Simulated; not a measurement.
# Timings for C4H8F3P: r²SCAN, CCSD(T) and more

C4H8F3P (SMILES CP(C)CC(F)(F)F) has 16 atoms, and is taken here as neutral and with spin multiplicity 1. A run at the CCSD(T)/def2-SVP level (156 basis functions) finished in 56 s, on 4 threads of an Arm Neoverse V1.

Neighbour distances: C–P 1.86 to 1.88 Å, C–F 1.35 Å, C–C 1.51 Å, C–H 1.10 Å. Single points, run with an electronic-structure code. Each run used 4 threads of an Arm Neoverse V1.
- MP2 (def2-TZVPP, 371 functions; 12 frozen orbitals): 12 s; energy −796.99292 hartree, correlation energy −1.58269 hartree
- CCSD(T) (def2-SVP, 156 functions; 12 frozen orbitals): 56 s; energy −796.07333 hartree, correlation energy −1.33109 hartree

No cost ratio is given, since the runs differ in settings.

Another geometry was used too. Neighbour distances: C–P 1.85 to 1.88 Å, C–F 1.34 to 1.35 Å, C–C 1.50 Å, C–H 1.09 Å. Single point, computed with an electronic-structure code. Settings: def2-SVP (156 functions); no search from other starts. r²SCAN-D4 took 2.2 s on 4 threads of an Arm Neoverse V1. Result: energy −797.44829 hartree.

The CCSD(T)/def2-SVP run was launched with `dft run input.yaml --threads 4 --pin off --max-ram 7830MiB --events-out events.jsonl --progress --plain --runs-dir runs`.

Each time is the wall time of a single run on a host shared with other jobs, which makes it rough. The program was a development build of December 2026, and later builds may differ in speed. Unless noted, its times include a search for a lower state from other starts. Results belong to these settings; their convergence is not shown here.
